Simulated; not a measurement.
# The cost of calculations on ZrTi3C4

The system is a crystal of composition ZrTi3C4. A run at the r²SCAN level (8 atoms, 8×8×8 k mesh) needed 89 s, on 1 thread of an Intel Xeon Platinum 8488C (Sapphire Rapids).

Cell: 8 atoms, space group Pm-3m, edges of 4.444 Å, angles of 90°, 10.97 Å³ per atom. Single points with forces and stress, computed with an electronic-structure code. Settings: no spin polarisation. Hardware for each run: 1 thread of an Intel Xeon Platinum 8488C (Sapphire Rapids).

| Method | Basis | k mesh | Gap (eV) | Pressure (GPa) | Wall time | Notes |
| --- | --- | --- | --- | --- | --- | --- |
| PBE | PAW, 420 eV | 6×6×6 | none | 0.0 | 2.5 s |  |
| r²SCAN | PAW, 500 eV | 8×8×8 | none | −0.5 | 89 s | also bands on a path, DOS, Bader charges, populations and fields on a grid |

No cost ratio is given, since the runs differ in settings.

The r²SCAN run was launched with `dft run input.yaml --threads 1 --pin off --max-ram 2560MiB --backend cpu --events-out ev --progress --plain --runs-dir out`.

Times are wall-clock times, each measured once on a host shared with other jobs, which makes it rough. The program was a development build of December 2026, and later builds may differ in speed. Results belong to these settings; their convergence is not shown here.
